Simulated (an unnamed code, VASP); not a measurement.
# Au2CdS2: results and run times by method

The system is a crystal of composition Au2CdS2. A relaxation of cell and atoms at the r²SCAN+rVV10 level (5 atoms, 8×8×8 k mesh) took 2.5 min in the unnamed code, on 2 threads of an Arm Neoverse V1.

Starting cell: 5 atoms, space group I4/mmm, edges of 7.365 Å, angles of 150.4°, 150.4° and 42.3°, 19.40 Å³ per atom. Relaxation of cell and atoms, computed with the unnamed code. Further output: fields on a grid. Settings: plane waves to 500 eV with PAW; an 8×8×8 k mesh; no spin polarisation. r²SCAN+rVV10 took 2.5 min on 2 threads of an Arm Neoverse V1. Result: relaxed volume 19.73 Å³/atom, no gap.

The cell is the same as at the start above. Single point with forces, stress and fields on a grid, run with VASP 6.6.1. Settings: plane waves to 500 eV with PAW (Au, Cd, S); an 8×8×8 k mesh; no spin polarisation; PBEsol. Result: no gap, pressure 0.0 GPa, largest force 0.040 eV/Å.

The r²SCAN+rVV10 run was launched with `dft run input.yaml --threads 2 --pin off --max-ram 2211MiB --backend cpu --events-out ev --progress --plain --runs-dir out`.

Times are wall-clock times, each measured once on a shared host, where other jobs can slow it. The unnamed code was a development build of December 2026, and later builds may differ in speed. Results belong to these settings; their convergence is not shown here.
